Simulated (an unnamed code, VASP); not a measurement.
# What HSE06 cost for AlC62

The system is a supercell of composition AlC62 with a charge of −1 per cell. A run at the HSE06 level (63 atoms, 1×1×1 k mesh) finished in 15 min in VASP, on one NVIDIA H100 GPU and 1 MPI rank on an AMD EPYC 7R13 (Zen 3).

Cell: 63 atoms, edges of 7.108 Å, angles of 90°, 5.70 Å³ per atom. Single point with forces, stress, populations and fields on a grid, run with VASP 6.6.1. Settings: plane waves to 520 eV with PAW (Al, C); a 1×1×1 k mesh; spin-polarised; total moment held. HSE06 (PRECFOCK = Fast) took 15 min on one NVIDIA H100 GPU and 1 MPI rank on an AMD EPYC 7R13 (Zen 3). Result: largest force 0.035 eV/Å, net moment 2.00 μB.

The time of HSE06 includes a first step with PBE, which took 2.2 min.

Starting cell: 63 atoms, edges of 7.108 Å, angles of 90°, 5.70 Å³ per atom. Its atoms' positions may differ from those above. Relaxation of the atoms, run with the unnamed code. Further output: populations. Settings: plane waves to 420 eV with PAW; a 1×1×1 shifted k mesh; spin-polarised; symmetry off; PBEsol. Result: gap 0.45 eV, net moment 2.00 μB.

Each step of the HSE06 run was launched with `mpirun -np 1 vasp_gam > vasp.out`.

Each time is the wall time of a single run on a shared host, where other jobs can slow it. Other jobs may have used the GPU too. Gaps lie between the cell's highest filled and lowest empty level on the k mesh. The 1×1×1 mesh is coarse, and a denser one would cost more. The results hold for the settings shown, and need not be converged.
